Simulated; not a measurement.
Timings for WRe3: PBE and r²SCAN

The system is a crystal of composition WRe3. A relaxation of cell and atoms at the r²SCAN level (4 atoms, 16×16×16 k mesh) needed 7.8 min, on 1 thread of an Arm Neoverse V2.

Starting cell: 4 atoms, space group I4/mmm, edges of 4.832 Å, angles of 131.7°, 131.7° and 70.8°, 15.42 Å³ per atom. Relaxations of cell and atoms, run with an electronic-structure code. Settings: a 16×16×16 k mesh; no spin polarisation.

Method  Basis        Relaxed volume (Å³/atom)  Gap (eV)  Wall time  Hardware                         Notes
PBE     PAW, 420 eV  15.33                     none      5.1 min    1 thread, AMD EPYC 7R43 (Zen 3)  also fields on a grid
r²SCAN  PAW, 500 eV  15.08                     none      7.8 min    1 thread, Arm Neoverse V2

No ratio is drawn from the two times, since the runs differ in hardware and settings.

The r²SCAN run was launched with:
    dft run input.yaml --threads 1 --pin off --max-ram 2560MiB --backend cpu --events-out ev --progress --plain --runs-dir out

Times are wall-clock times, each measured once on a shared host, where other jobs can slow it. The program was a development build of December 2026, and later builds may differ in speed. The results hold for the settings shown, and need not be converged.
